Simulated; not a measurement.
# Timings for MgSiPH5: r²SCAN, CCSD(T) and more

MgSiPH5 (SMILES [SiH3][Mg][PH2]) has 8 atoms, and is taken here as neutral and with spin multiplicity 1. A run at the CCSD(T)/def2-TZVP level (136 basis functions) took 17 s, on 2 threads of an Intel Xeon at 2.7 GHz. Every run below took under a minute.

Neighbour distances: Mg–P 2.46 Å, Mg–Si 2.58 Å, P–H 1.43 Å, Si–H 1.49 Å. Single points, computed with an electronic-structure code. Hardware for each run: 2 threads of an Intel Xeon at 2.7 GHz.

| Method | Basis | Energy (hartree) | Correlation energy (hartree) | HOMO–LUMO gap (eV) | Dipole (D) | Wall time | Notes |
| --- | --- | --- | --- | --- | --- | --- | --- |
| PBE0 | def2-TZVPD (166 functions) | −833.58282 | – | 5.27 | 0.44 | 3.9 s | also forces |
| CCSD(T) | def2-TZVP (136 functions) | −832.75370 | −0.54554 | – | – | 17 s | 11 frozen orbitals |

No ratio is drawn from the two times, since the runs differ in settings.

Another geometry was used too. Neighbour distances: Mg–P 2.48 Å, Mg–Si 2.51 Å, P–H 1.38 Å, Si–H 1.48 to 1.49 Å. Single point, run with an electronic-structure code. Settings: def2-SVP (79 functions); no search from other starts. r²SCAN-D4 took 1.2 s on 2 threads of an Intel Xeon at 2.7 GHz. Result: energy −833.55800 hartree.

The CCSD(T)/def2-TZVP run was launched with `dft run input.yaml --threads 2 --pin off --max-ram 4350MiB --events-out events.jsonl --progress --plain --runs-dir runs`.

Each time is the wall time of a single run on a shared host, where other jobs can slow it. The program was a development build of December 2026, and later builds may differ in speed. Unless noted, its times include a search for a lower state from other starts. The results hold for the settings shown, and need not be converged.
